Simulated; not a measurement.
# C4H6B2Cl2: results and run times by method

C4H6B2Cl2 (SMILES BC(C=C=C)B(Cl)Cl) has 14 atoms, and is taken here as neutral and with spin multiplicity 1. A run at the r²SCAN-D4/def2-SVP level (150 basis functions) finished in 2.4 s, on 4 threads of an Arm Neoverse V1.

Neighbour distances include: B–Cl 1.71 to 1.72 Å, C–C 1.29 to 1.52 Å, B–C 1.58 to 1.60 Å, C–H 1.08 to 1.09 Å. Single points, computed with an electronic-structure code. Each run used 4 threads of an Arm Neoverse V1.

| Method | Basis | Energy (hartree) | Wall time | Notes |
| --- | --- | --- | --- | --- |
| r²SCAN-D4 | def2-SVP (150 functions) | −1125.51161 | 2.4 s | no search from other starts |
| HF | STO-3G (54 functions) | −1110.99440 | 0.24 s |  |

No ratio is drawn from the two times, since the runs differ in settings.

The r²SCAN-D4/def2-SVP run was launched with `dft run input.yaml --threads 4 --pin off --max-ram 7830MiB --events-out events.jsonl --progress --plain --runs-dir runs`.

Times are wall-clock times, each measured once on a host shared with other jobs, which makes it rough. The program was a development build of December 2026, and later builds may differ in speed. Unless noted, its times include a search for a lower state from other starts. The results hold for the settings shown, and need not be converged.
